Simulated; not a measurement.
# The cost of calculations on InGaBHO

InGaBHO has 5 atoms, and is taken here as neutral and with spin multiplicity 1. A run at the r²SCAN-D4/def2-SVP level (91 basis functions) needed 1.6 s, on 1 thread of an Intel Xeon 6975P-C (Granite Rapids). Every run below took under ten seconds.

Neighbour distances include: In–O 2.56 Å, In–B 2.39 Å, Ga–O 1.77 Å, B–O 1.39 Å. Single points, run with an electronic-structure code. Each one ran with 1 thread of an Intel Xeon 6975P-C (Granite Rapids).
- r²SCAN-D4 (def2-SVP, 91 functions; no search from other starts; core potential): 1.6 s; energy −2215.38114 hartree, HOMO–LUMO gap 1.76 eV
- HF (STO-3G, 56 functions): 4.2 s; energy −7682.49996 hartree

No ratio is drawn from the two times, since the runs differ in settings.

The r²SCAN-D4/def2-SVP run was launched with `dft run input.yaml --threads 1 --pin off --max-ram 2610MiB --events-out events.jsonl --progress --plain --runs-dir runs`.

Times are wall-clock times, each measured once on a host shared with other jobs, which makes it rough. The program was a development build of December 2026, and later builds may differ in speed. Unless noted, its times include a search for a lower state from other starts. Results belong to these settings; their convergence is not shown here.
